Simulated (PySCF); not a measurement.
# C4H2ClFO2S: results and run times by method

C4H2ClFO2S (SMILES O=S1(=O)C=C(F)C(Cl)=C1) has 11 atoms, and is taken here as neutral and with spin multiplicity 1. An NMR calculation at the PBE0/pcSseg-1 level (177 basis functions) needed 23 s in PySCF, on 1 thread of an Arm Neoverse V1.

Neighbour distances include: S–O 1.43 Å, C–Cl 1.71 Å, C–S 1.80 Å, C–F 1.33 Å. NMR calculations, run with PySCF 2.14.0 (with in-house routines). Settings: pcSseg-1 (177 functions); density fitting.

| Method | Mean C shielding (ppm) | Mean H shielding (ppm) | HOMO–LUMO gap (eV) | Wall time | Hardware | Notes |
| --- | --- | --- | --- | --- | --- | --- |
| KT2 | 52.1 | 25.38 | 3.20 | 32 s | 1 thread, Arm Neoverse V2 | also fields on a grid |
| PBE0 | 43.3 | 25.19 | 5.19 | 23 s | 1 thread, Arm Neoverse V1 |  |

No cost ratio is given, since the runs differ in hardware and settings.

Times are wall-clock times, each measured once on a host shared with other jobs, which makes it rough. Results belong to these settings; their convergence is not shown here.
